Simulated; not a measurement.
# C6H5Cl2F: results and run times by method

C6H5Cl2F (SMILES FC(Cl)=C1CC=C(Cl)C1) has 14 atoms, and is taken here as neutral and with spin multiplicity 1. A run at the CCSD(T)/def2-SVP level (159 basis functions) took 62 s, on 4 threads of an Arm Neoverse V1. Every run below took under five minutes.

Neighbour distances: C–Cl 1.73 Å, C–F 1.33 Å, C–C 1.33 to 1.52 Å, C–H 1.09 to 1.11 Å. Single points, computed with an electronic-structure code. Each one ran with 4 threads of an Arm Neoverse V1.
- MP2 (def2-TZVPP, 371 functions; 17 frozen orbitals): 17 s; energy −1250.23847 hartree, correlation energy −1.57984 hartree
- CCSD(T) (def2-SVP, 159 functions; 17 frozen orbitals): 62 s; energy −1249.31362 hartree, correlation energy −1.35149 hartree

No ratio is drawn from the two times, since the runs differ in settings.

Another geometry was used too. Neighbour distances: C–Cl 1.71 to 1.72 Å, C–F 1.34 Å, C–C 1.32 to 1.51 Å, C–H 1.07 to 1.09 Å. Single point, run with an electronic-structure code. Settings: def2-SVP (159 functions); no search from other starts. r²SCAN-D4 took 2.8 s on 4 threads of an Arm Neoverse V1. Result: energy −1251.08080 hartree.

The CCSD(T)/def2-SVP run was launched with `dft run input.yaml --threads 4 --pin off --max-ram 7830MiB --events-out events.jsonl --progress --plain --runs-dir runs`.

Times are wall-clock times, each measured once on a shared host, where other jobs can slow it. The program was a development build of December 2026, and later builds may differ in speed. Unless noted, its times include a search for a lower state from other starts. The results hold for the settings shown, and need not be converged.
